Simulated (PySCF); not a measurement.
# How long does PBE0 take for C4H11BOSi?

C4H11BOSi (SMILES [SiH3]OC1BCCC1) has 18 atoms, and is taken here as neutral and with spin multiplicity 1. An NMR calculation at the PBE0/pcSseg-1 level (181 basis functions) needed 18 s in PySCF, on 1 thread of an Arm Neoverse V2. Every run below took under a minute.

Neighbour distances include: Si–O 1.66 Å, C–O 1.40 Å, C–C 1.53 to 1.54 Å, B–C 1.56 to 1.57 Å. NMR calculations, computed with PySCF 2.14.0 (with in-house routines). Settings: pcSseg-1 (181 functions); density fitting. Each run used 1 thread of an Arm Neoverse V2.
- KT2: 28 s; mean C shielding 136.8 ppm, mean H shielding 27.89 ppm, HOMO–LUMO gap 4.40 eV
- PBE0 (continuum solvent, cyclohexane): 18 s; mean C shielding 139.7 ppm, mean H shielding 28.06 ppm, HOMO–LUMO gap 6.81 eV

No ratio is drawn from the two times, since the runs differ in settings.

Each time is the wall time of a single run on a host shared with other jobs, which makes it rough. The results hold for the settings shown, and need not be converged.
